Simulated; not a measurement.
# What PBE and r²SCAN cost for Li

The system is a crystal of composition Li. A run at the r²SCAN level (2 atoms, 20×20×12 k mesh) took 7.9 min, on 1 thread of an Arm Neoverse N1. Every run below took under ten minutes.

Cell: 2 atoms, space group P6_3/mmc, edges of 3.051, 3.051 and 5.019 Å, angles of 90°, 90° and 120°, 20.22 Å³ per atom. Single points with forces, stress, bands on a path, DOS, Bader charges and populations, run with an electronic-structure code. Settings: a 20×20×12 k mesh; no spin polarisation. Each run used 1 thread of an Arm Neoverse N1.
- LDA (plane waves to 420 eV with PAW): 2.5 min; no gap, pressure −0.9 GPa
- PBE (plane waves to 420 eV with PAW; also fields on a grid): 2.5 min; no gap, pressure 0.0 GPa
- r²SCAN (plane waves to 500 eV with PAW; also fields on a grid): 7.9 min; no gap, pressure 0.5 GPa

No ratio to PBE is drawn for r²SCAN, since the runs differ in settings.

The r²SCAN run was launched with `dft run input.yaml --threads 1 --pin off --max-ram 2560MiB --backend cpu --events-out ev --progress --plain --runs-dir out`.

Each time is the wall time of a single run on a host shared with other jobs, which makes it rough. The program was a development build of December 2026, and later builds may differ in speed. Results belong to these settings; their convergence is not shown here.
